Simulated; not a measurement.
# The cost of calculations on C2H8ClFO4W

C2H8ClFO4W (SMILES C[O][W]([OH])([OH])([F])([Cl])[O]C) has 17 atoms, and is taken here as neutral and with spin multiplicity 1. A run at the CCSD(T)/def2-TZVPP level (427 basis functions) finished in 33 s, on one NVIDIA H100 GPU and 4 threads of an AMD EPYC 7R13 (Zen 3). Every run below took under a minute.

Neighbour distances include: W–Cl 2.39 Å, W–F 1.90 Å, W–O 1.84 to 1.90 Å, C–O 1.39 to 1.40 Å. Single points, run with an electronic-structure code. Settings: core potential. Each one ran with one NVIDIA H100 GPU and 4 threads of an AMD EPYC 7R13 (Zen 3).

| Method | Basis | Energy (hartree) | Correlation energy (hartree) | HOMO–LUMO gap (eV) | Dipole (D) | Wall time | Notes |
| --- | --- | --- | --- | --- | --- | --- | --- |
| BLYP-D4 | def2-TZVPP (427 functions) | −1009.47491 | – | 3.63 | – | 2.9 s |  |
| revPBE-D4 | def2-TZVPP (427 functions) | −1009.41694 | – | 3.69 | – | 3.3 s |  |
| B97M-V | def2-TZVPP (427 functions) | −1009.30209 | – | 4.13 | – | 7.5 s |  |
| r²SCAN | def2-TZVPP (427 functions) | −1009.32867 | – | – | 2.62 | 3.7 s | also forces |
| HSE06-D4 | def2-TZVPP (427 functions) | −1008.83655 | – | 4.99 | – | 6.5 s |  |
| PBE0-D4 | def2-TZVPP (427 functions) | −1008.86771 | – | 5.77 | – | 4.4 s |  |
| ωB97X-V | def2-TZVPP (427 functions) | −1009.26366 | – | 10.27 | – | 6.0 s |  |
| PBE-QIDH | def2-TZVPP (427 functions) | −1008.60828 | – | – | – | 4.5 s | 12 frozen orbitals |
| MP2 | def2-QZVPP (790 functions) | −1008.09974 | −2.48079 | – | – | 6.0 s | 12 frozen orbitals |
| RPA@PBE | def2-TZVPP (427 functions) | −1008.87442 | −3.45082 | – | – | 4.7 s | 12 frozen orbitals |
| CCSD(T) | def2-TZVPP (427 functions) | −1007.95814 | −2.37560 | – | – | 33 s | 12 frozen orbitals |

No ratio to BLYP-D4/def2-TZVPP is drawn for the higher levels, because of different settings or a GPU on a shared host.

The CCSD(T)/def2-TZVPP run was launched with `dft run in.yaml --threads 4 --pin off --events-out ev --progress --plain --max-ram 46080MiB --backend cuda --devices 0, --max-vram 37GiB`.

Each time is the wall time of a single run on a shared host, where other jobs can slow it. Other jobs may have used the GPU too. The times of the program are those of a development build of December 2026. Unless noted, its times include a search for a lower state from other starts. Results belong to these settings; their convergence is not shown here.
